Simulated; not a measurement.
# Timings for InH2F3: PBE and r²SCAN

The system is a crystal of composition InH2F3. A run at the r²SCAN level (6 atoms, 8×6×6 k mesh) needed 72 s, on 1 thread of an Arm Neoverse N1. Every run below took under five minutes.

Cell: 6 atoms, space group Amm2, edges of 3.384, 6.499 and 6.499 Å, angles of 46.1°, 90° and 90°, 17.16 Å³ per atom. Single points with forces and stress, run with an electronic-structure code. Settings: an 8×6×6 k mesh; no spin polarisation. Each one ran with 1 thread of an Arm Neoverse N1.

| Method | Basis | Gap (eV) | Pressure (GPa) | Largest force (eV/Å) | Wall time | Notes |
| --- | --- | --- | --- | --- | --- | --- |
| PBE | PAW, 420 eV | 2.32 | 0.0 | 0.003 | 4.1 min | also bands on a path, DOS, Bader charges, populations and fields on a grid |
| r²SCAN | PAW, 500 eV | 2.48 | −1.8 | 0.512 | 72 s |  |

No ratio is drawn from the two times, since the runs differ in settings.

The r²SCAN run was launched with `dft run input.yaml --threads 1 --pin off --max-ram 2560MiB --backend cpu --events-out ev --progress --plain --runs-dir out`.

Each time is the wall time of a single run on a host shared with other jobs, which makes it rough. The program was a development build of December 2026, and later builds may differ in speed. Gaps are read on the k mesh, which can miss the band edges. Results belong to these settings; their convergence is not shown here.
